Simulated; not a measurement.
The cost of calculations on AgTe2

AgTe2 has 3 atoms, and is taken here with a charge of −1 and with spin multiplicity 3, which need not be its ground state. A run at the PBE0-D4/def2-TZVPD level (158 basis functions) took 10 s, on 4 threads of an Arm Neoverse V2. Every run below took under a minute.

Neighbour distances: Te–Te 2.72 Å, Ag–Te 2.72 Å. Single points, run with an electronic-structure code. Settings: def2-TZVPD (158 functions); unrestricted; no search from other starts; core potential. Each one ran with 4 threads of an Arm Neoverse V2.

Method     Energy (hartree)  Wall time  Notes
PBE-D4     −683.16135        16 s       started from an earlier run
r²SCAN-D4  −683.41591        17 s       started from an earlier run
PBE0-D4    −683.17122        10 s

No ratio to PBE-D4 is drawn for r²SCAN-D4 or PBE0-D4, because of different settings or a start from an earlier run. The highest filled level lies above zero in at least one run, where the extra charge is then held only by the finite basis.

The PBE0-D4 run was launched with:
    dft run in.yaml --threads 4 --pin off --events-out ev --progress --plain --max-ram 3916MiB

Times are wall-clock times, each measured once on a shared host, where other jobs can slow it. The times of the program are those of a development build of December 2026. Results belong to these settings; their convergence is not shown here.
